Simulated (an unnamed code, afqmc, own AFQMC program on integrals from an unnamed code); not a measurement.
Ge2 at 15 levels of theory: results, times and hardware

Ge2 has 2 atoms, and is taken here as neutral and with spin multiplicity 1. A run at the CCSDT(Q)/cc-pVTZ level (86 basis functions) took 62 s in the unnamed code, on 1 thread of an Intel Xeon at 2.5 GHz.

Neighbour distances: Ge–Ge 2.38 Å. Single points, run with the unnamed code.

Method    Basis                       Energy (hartree)  Correlation energy (hartree)  Wall time  Hardware                                            Notes
LDA       cc-pVTZ (86 functions)      −4147.69819       –                             27 s       1 thread, Intel Xeon at 2.5 GHz                     unrestricted
PBE       cc-pVTZ (86 functions)      −4153.39105       –                             49 s       1 thread, Intel Xeon at 2.5 GHz                     unrestricted
B97M-V    cc-pVTZ (86 functions)      −4153.22336       –                             2.4 min    1 thread, Intel Xeon at 2.5 GHz                     unrestricted
r²SCAN    cc-pVTZ (86 functions)      −4153.99346       –                             1.8 min    1 thread, Intel Xeon at 2.5 GHz                     unrestricted
HF        cc-pVTZ (86 functions)      −4150.76131       –                             49 s       1 thread, Intel Xeon at 2.5 GHz                     unrestricted
B3LYP     cc-pVTZ (86 functions)      −4154.11183       –                             63 s       1 thread, Intel Xeon at 2.5 GHz                     unrestricted
PBE0      cc-pVTZ (86 functions)      −4153.49024       –                             58 s       1 thread, Intel Xeon at 2.5 GHz                     unrestricted
ωB97M-V   cc-pVTZ (86 functions)      −4153.78637       –                             2.2 min    1 thread, Intel Xeon at 2.5 GHz                     unrestricted
B2PLYP    cc-pVTZ (86 functions)      −4153.19247       –                             49 s       1 thread, Intel Xeon at 2.5 GHz                     28 frozen orbitals; unrestricted
RPA@PBE   cc-pVTZ (86 functions)      −4151.02603       −0.30464                      52 s       1 thread, Intel Xeon at 2.5 GHz                     28 frozen orbitals; unrestricted
CCSD(T)   cc-pVTZ (86 functions)      −4150.93205       −0.20147                      23 s       1 thread, Intel Xeon at 2.5 GHz                     28 frozen orbitals
CCSD(T)   def2-QZVPP (178 functions)  −4150.94545       −0.21040                      20 s       1 × NVIDIA H100 + 1 thread, AMD EPYC 7R13 (Zen 3)   28 frozen orbitals
CCSDT(Q)  cc-pVTZ (86 functions)      −4150.93693       −0.20634                      62 s       1 thread, Intel Xeon at 2.5 GHz                     28 frozen orbitals
full CI   cc-pVDZ (54 functions)      −4150.76646       –                             41 s       1 × NVIDIA H100 + 2 threads, AMD EPYC 7R13 (Zen 3)  28 frozen orbitals

On like hardware and at like settings, CCSDT(Q)/cc-pVTZ took about 2.7 times as long as CCSD(T)/cc-pVTZ. No ratio to CCSD(T)/cc-pVTZ is drawn for full CI/cc-pVDZ, since the runs differ in hardware and settings. ⟨S²⟩ of the unrestricted determinant reaches 1.64, against 0.00 for a pure spin state. CCSDT(Q)/cc-pVTZ lies 4.88 millihartree below CCSD(T)/cc-pVTZ.

The geometry is the same as above. Single point, computed with afqmc (an in-house AFQMC program). Settings: cc-pVTZ (86 functions); 8 correlated electrons; integrals made beforehand. AFQMC/CISD (phaseless, with the CISD trial state; statistical error 0.16 millihartree) result: energy −4150.93398 hartree.

Another geometry was used too. Neighbour distances: Ge–Ge 2.28 Å. Single points, run with the unnamed code.

Method  Basis                        Energy (hartree)  Correlation energy (hartree)  Wall time  Hardware                         Notes
PBE     aug-cc-pVTZ (118 functions)  −4153.38799       –                             96 s       1 thread, AMD EPYC 7R13 (Zen 3)  unrestricted
MP2     def2-mTZVP (72 functions)    −4150.77354       −0.13267                      4.1 s      1 thread, Arm Neoverse V1        28 frozen orbitals

No cost ratio is given, since the runs differ in hardware and settings. ⟨S²⟩ of the unrestricted determinant reaches 1.01, against 0.00 for a pure spin state.

The CCSDT(Q)/cc-pVTZ run was launched with:
    dft run in.yaml --threads 1 --pin off --events-out ev --progress --plain --max-ram 2393MiB

Times are wall-clock times, each measured once on a host shared with other jobs, which makes it rough. Other jobs may have used the GPU too. The times of the unnamed code are those of a development build of December 2026. Unless noted, its times include a search for a lower state from other starts. The results hold for the settings shown, and need not be converged.
